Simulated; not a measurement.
BPHS at 13 levels of theory: results, times and hardware

BPHS has 4 atoms, and is taken here with a charge of +1 and with spin multiplicity 5, which need not be its ground state. A run at the CCSDT(Q)/cc-pVDZ level (55 basis functions) took 85 s, on 1 thread of an Arm Neoverse V1.

Neighbour distances: P–S 1.97 Å, B–P 1.84 Å, B–H 1.19 Å. Single points, run with an electronic-structure code. Each run used 1 thread of an Arm Neoverse V1.

Method          Basis                   Energy (hartree)  Correlation energy (hartree)  Wall time  Notes
PBE             cc-pVDZ (55 functions)  −764.10814        –                             8.5 s      unrestricted
r²SCAN          cc-pVDZ (55 functions)  −764.41210        –                             13 s       unrestricted
HF              cc-pVDZ (55 functions)  −763.10075        –                             2.2 s      unrestricted
B3LYP           cc-pVDZ (55 functions)  −764.51247        –                             3.3 s      unrestricted
PBE0            cc-pVDZ (55 functions)  −764.17543        –                             3.8 s      unrestricted
ωB97M-V         cc-pVDZ (55 functions)  −764.41460        –                             17 s       unrestricted
B2PLYP          cc-pVDZ (55 functions)  −764.17736        –                             4.4 s      11 frozen orbitals; unrestricted
MP2             6-31G (37 functions)    −763.06521        −0.10387                      2.8 s      11 frozen orbitals; restricted open-shell; also forces
RPA@PBE         cc-pVDZ (55 functions)  −763.53438        −0.46422                      16 s       11 frozen orbitals; unrestricted
MRCISD+Q(10,7)  6-31G (37 functions)    −763.09461        –                             3.9 s      frozen core; restricted open-shell
CCSD(T)         cc-pVDZ (55 functions)  −763.39062        −0.28986                      14 s       11 frozen orbitals; unrestricted
CCSDT           STO-3G (24 functions)   −754.78602        −0.08055                      2.4 s      11 frozen orbitals; unrestricted
CCSDT(Q)        cc-pVDZ (55 functions)  −763.39316        −0.29240                      85 s       11 frozen orbitals; unrestricted

No ratio to PBE/cc-pVDZ is drawn for the higher levels, because of different settings or searches for a lower state. CCSDT(Q)/cc-pVDZ lies 2.54 millihartree below CCSD(T)/cc-pVDZ.

The CCSDT(Q)/cc-pVDZ run was launched with:
    dft run in.yaml --threads 1 --pin off --events-out ev --progress --plain --max-ram 2393MiB

Each time is the wall time of a single run on a host shared with other jobs, which makes it rough. The times of the program are those of a development build of December 2026. Unless noted, its times include a search for a lower state from other starts. The results hold for the settings shown, and need not be converged.
